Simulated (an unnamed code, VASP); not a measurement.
# How long does r²SCAN take for Nb8C8?

The system is a slab of composition Nb8C8. A relaxation of the atoms at the r²SCAN+rVV10 level (16 atoms, 16×12×1 k mesh) took 6.3 min in the unnamed code, on 4 threads of an Intel Xeon 6975P-C (Granite Rapids).

Starting cell: 16 atoms, edges of 3.164, 4.475 and 25.075 Å, angles of 90°. Relaxation of the atoms, computed with the unnamed code. Settings: plane waves to 500 eV with PAW (an earlier set); a 16×12×1 k mesh; no spin polarisation. r²SCAN+rVV10 took 6.3 min on 4 threads of an Intel Xeon 6975P-C (Granite Rapids). Result: no gap.

Another structure of this composition: 16 atoms, edges of 3.147, 4.450 and 25.013 Å, angles of 90°. Single point with forces, stress and fields on a grid, computed with VASP 6.6.1. Settings: plane waves to 520 eV with PAW (C, Nb_sv); a 12×10×1 k mesh; no spin polarisation; PBEsol. Result: no gap, largest force 0.013 eV/Å.

The r²SCAN+rVV10 run was launched with `dft run input.yaml --threads 4 --pin off --max-ram 10240MiB --backend cpu --events-out ev --progress --plain --runs-dir out`.

Times are wall-clock times, each measured once on a host shared with other jobs, which makes it rough. The times of the unnamed code are those of a development build of December 2026. The results hold for the settings shown, and need not be converged.
